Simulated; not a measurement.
# How long does CCSD(T) take for C9H18CuN3?

C9H18CuN3 has 31 atoms, and is taken here as neutral and with spin multiplicity 1. A run at the CCSD(T)/def2-SVP level (289 basis functions) finished in 28 s, on one NVIDIA H100 GPU and 2 threads of an AMD EPYC 7R13 (Zen 3), building on an earlier run. Every run below took under a minute.

Neighbour distances include: Cu–N 2.05 Å, Cu–C 1.79 to 2.45 Å, C–N 1.19 to 1.44 Å, C–C 1.51 to 1.54 Å. Single points, run with an electronic-structure code. Settings: no search from other starts. Each one ran with one NVIDIA H100 GPU and 2 threads of an AMD EPYC 7R13 (Zen 3).

| Method | Basis | Energy (hartree) | Correlation energy (hartree) | HOMO–LUMO gap (eV) | Dipole (D) | Wall time | Notes |
| --- | --- | --- | --- | --- | --- | --- | --- |
| PBE-D4 | def2-TZVP (525 functions) | −2157.89210 | – | 2.36 | 4.59 | 11 s | density fitting; started from an earlier run; also forces |
| r²SCAN-D4 | def2-TZVP (525 functions) | −2158.47209 | – | 2.69 | – | 6.0 s | density fitting; started from an earlier run |
| HF | STO-3G (96 functions) | −2128.66109 | – | 8.32 | – | 3.8 s |  |
| B3LYP-D4 | def2-TZVP (525 functions) | −2158.88160 | – | 3.90 | – | 4.7 s | density fitting; started from an earlier run |
| PBE0-D4 | def2-TZVP (525 functions) | −2157.92440 | – | 4.32 | 5.22 | 11 s | density fitting; started from an earlier run; also forces |
| r²SCANh-D4 | def2-TZVP (525 functions) | −2158.41974 | – | 3.43 | – | 4.3 s | density fitting; started from an earlier run |
| B2PLYP | def2-TZVP (525 functions) | −2158.00535 | – | – | – | 4.8 s | 21 frozen orbitals; density fitting; started from an earlier run |
| MP2 | def2-TZVP (525 functions) | −2156.30267 | −2.57840 | – | – | 6.5 s | 21 frozen orbitals; started from an earlier run |
| RPA@PBE | def2-TZVP (525 functions) | −2157.52047 | −3.97941 | – | – | 10 s | 21 frozen orbitals; started from an earlier run |
| CCSD(T) | def2-SVP (289 functions) | −2155.19874 | −2.26149 | – | – | 28 s | 21 frozen orbitals; started from an earlier run |

No ratio to PBE-D4/def2-TZVP is drawn for the higher levels, because of different settings or a start from an earlier run.

The CCSD(T)/def2-SVP run was launched with `dft run in.yaml --threads 2 --pin off --events-out ev --progress --plain --max-ram 32768MiB --backend cuda --devices 0, --max-vram 18GiB`.

Times are wall-clock times, each measured once on a shared host, where other jobs can slow it. Other jobs may have used the GPU too. The program was a development build of December 2026, and later builds may differ in speed. The results hold for the settings shown, and need not be converged.
